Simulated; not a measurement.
Timings for C2H8Si2: r²SCAN, CCSD and more

C2H8Si2 has 12 atoms, and is taken here with a charge of +1 and with spin multiplicity 2. A run at the CCSD/6-31++G** level (128 basis functions) finished in 27 s, on 4 threads of an Arm Neoverse V1.

Neighbour distances: Si–C 1.94 to 1.99 Å, C–C 1.46 Å, Si–H 1.45 to 1.46 Å, C–H 1.08 to 1.09 Å. Single points, computed with an electronic-structure code. Settings: unrestricted. Each run used 2 threads of an Arm Neoverse V1.

Method     Basis                     Energy (hartree)  Wall time  Notes
r²SCAN-D4  def2-SVP (104 functions)  −659.31084        3.9 s      no search from other starts
HF         STO-3G (36 functions)     −650.43055        0.20 s

No ratio is drawn from the two times, since the runs differ in settings.

Another geometry was used too. Neighbour distances: Si–C 1.84 to 1.85 Å, C–C 1.55 Å, Si–H 1.48 to 1.49 Å, C–H 1.09 Å. Single point, run with an electronic-structure code. Settings: 6-31++G** (128 functions); unrestricted. CCSD (12 frozen orbitals) took 27 s on 4 threads of an Arm Neoverse V1. Result: energy −658.39835 hartree, correlation energy −0.51230 hartree.

The CCSD/6-31++G** run was launched with:
    dft run in.yaml --threads 4 --pin off --events-out ev --progress --plain --max-ram 10444MiB

Each time is the wall time of a single run on a host shared with other jobs, which makes it rough. The times of the program are those of a development build of December 2026. Unless noted, its times include a search for a lower state from other starts. The results hold for the settings shown, and need not be converged.
